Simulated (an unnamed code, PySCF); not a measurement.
What BLYP and PBE0 cost for C2HClN2O

C2HClN2O (SMILES Clc1ncno1) has 7 atoms, and is taken here as neutral and with spin multiplicity 1. An NMR calculation at the PBE0/IGLO-III level (229 basis functions) needed 20 s in PySCF, on 1 thread of an Arm Neoverse V1.

Neighbour distances include: C–Cl 1.67 Å, N–O 1.36 Å, C–O 1.34 Å, C–N 1.30 to 1.36 Å. NMR calculations, computed with PySCF 2.14.0 (with in-house routines). Settings: density fitting. Each run used 1 thread of an Arm Neoverse V1.

Method  Basis                     Mean C shielding (ppm)  Mean H shielding (ppm)  HOMO–LUMO gap (eV)  Wall time  Notes
BLYP    3-21G (60 functions)      57.8                    24.93                   4.95                4.0 s
PBE0    IGLO-III (229 functions)  12.1                    23.34                   7.27                20 s       also field gradients

No cost ratio is given, since the runs differ in settings.

Neighbour distances include: C–Cl 1.67 Å, N–O 1.36 Å, C–O 1.34 Å, C–N 1.30 to 1.36 Å. Single point, run with the unnamed code. Settings: def2-SVP (93 functions); no search from other starts. r²SCAN-D4 result: energy −721.17545 hartree.

The r²SCAN-D4/def2-SVP run was launched with:
    dft run input.yaml --threads 2 --pin off --max-ram 4350MiB --events-out events.jsonl --progress --plain --runs-dir runs

Each time is the wall time of a single run on a shared host, where other jobs can slow it. Results belong to these settings; their convergence is not shown here.
